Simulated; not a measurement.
# What r²SCAN and CCSD(T) cost for CBFSn

CBFSn (SMILES FB=[C]=[Sn]) has 4 atoms, and is taken here as neutral and with spin multiplicity 1. A run at the CCSD(T)/def2-TZVPP level (143 basis functions) needed 13 s, on 1 thread of an Intel Xeon 6975P-C (Granite Rapids).

Neighbour distances: Sn–C 1.96 Å, B–F 1.29 Å, B–C 1.37 Å. Single points, run with an electronic-structure code. Settings: core potential. Each run used 1 thread of an Intel Xeon 6975P-C (Granite Rapids).

| Method | Basis | Energy (hartree) | Correlation energy (hartree) | HOMO–LUMO gap (eV) | Dipole (D) | Wall time | Notes |
| --- | --- | --- | --- | --- | --- | --- | --- |
| PBE0 | def2-TZVPD (170 functions) | −376.97140 | – | 4.18 | 1.79 | 5.4 s | also forces |
| CCSD(T) | def2-TZVPP (143 functions) | −376.19909 | −0.81634 | – | – | 13 s | 7 frozen orbitals |

No ratio is drawn from the two times, since the runs differ in settings.

Another geometry was used too. Neighbour distances: Sn–C 1.98 Å, B–F 1.30 Å, B–C 1.37 Å. Single point, run with an electronic-structure code. Settings: def2-SVP (68 functions); no search from other starts; core potential. r²SCAN-D4 took 1.1 s on 1 thread of an Intel Xeon 6975P-C (Granite Rapids). Result: energy −376.94473 hartree, HOMO–LUMO gap 2.88 eV.

The CCSD(T)/def2-TZVPP run was launched with `dft run input.yaml --threads 1 --pin off --max-ram 2610MiB --events-out events.jsonl --progress --plain --runs-dir runs`.

Each time is the wall time of a single run on a host shared with other jobs, which makes it rough. The times of the program are those of a development build of December 2026. Unless noted, its times include a search for a lower state from other starts. The results hold for the settings shown, and need not be converged.
